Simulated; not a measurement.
# How long does r²SCAN take for GaSiNH2ClF?

GaSiNH2ClF has 7 atoms, and is taken here as neutral and with spin multiplicity 1. A run at the r²SCAN-D4/def2-SVP level (106 basis functions) took 1.1 s, on 2 threads of an Intel Xeon 6975P-C (Granite Rapids).

Neighbour distances include: Ga–Cl 2.22 Å, Si–F 1.65 Å, Si–N 1.60 Å, Si–H 1.43 Å. No bond of normal length joins GaCl and SiNH2F, which come within 2.63 Å. Single points, computed with an electronic-structure code. Each run used 2 threads of an Intel Xeon 6975P-C (Granite Rapids).
- r²SCAN-D4 (def2-SVP, 106 functions; no search from other starts): 1.1 s; energy −2829.69158 hartree, HOMO–LUMO gap 4.42 eV
- HF (STO-3G, 48 functions): 0.60 s; energy −2793.94460 hartree

No ratio is drawn from the two times, since the runs differ in settings.

The r²SCAN-D4/def2-SVP run was launched with `dft run input.yaml --threads 2 --pin off --max-ram 4350MiB --events-out events.jsonl --progress --plain --runs-dir runs`.

Times are wall-clock times, each measured once on a shared host, where other jobs can slow it. The program was a development build of December 2026, and later builds may differ in speed. Unless noted, its times include a search for a lower state from other starts. The results hold for the settings shown, and need not be converged.
